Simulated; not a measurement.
# The cost of calculations on B2Sb2

B2Sb2 has 4 atoms, and is taken here with a charge of −1 and with spin multiplicity 2. A run at the PBE0-D4/def2-TZVPD level (186 basis functions) needed 20 s, on 4 threads of an Arm Neoverse V2. Every run below took under a minute.

Neighbour distances: Sb–Sb 2.91 Å, B–Sb 2.12 to 2.40 Å, B–B 1.60 Å. Single points, computed with an electronic-structure code. Settings: def2-TZVPD (186 functions); unrestricted; no search from other starts; core potential. Hardware for each run: 4 threads of an Arm Neoverse V2.
- PBE-D4 (started from an earlier run): 4.7 s; energy −530.11713 hartree
- r²SCAN-D4 (started from an earlier run): 24 s; energy −530.34854 hartree
- PBE0-D4: 20 s; energy −530.13527 hartree

No ratio to PBE-D4 is drawn for r²SCAN-D4 or PBE0-D4, because of different settings or a start from an earlier run. The highest filled level lies above zero in at least one run, where the extra charge is then held only by the finite basis. ⟨S²⟩ of the unrestricted determinant reaches 1.15, against 0.75 for a pure spin state.

The PBE0-D4 run was launched with `dft run in.yaml --threads 4 --pin off --events-out ev --progress --plain --max-ram 4787MiB`.

Times are wall-clock times, each measured once on a host shared with other jobs, which makes it rough. The program was a development build of December 2026, and later builds may differ in speed. The results hold for the settings shown, and need not be converged.
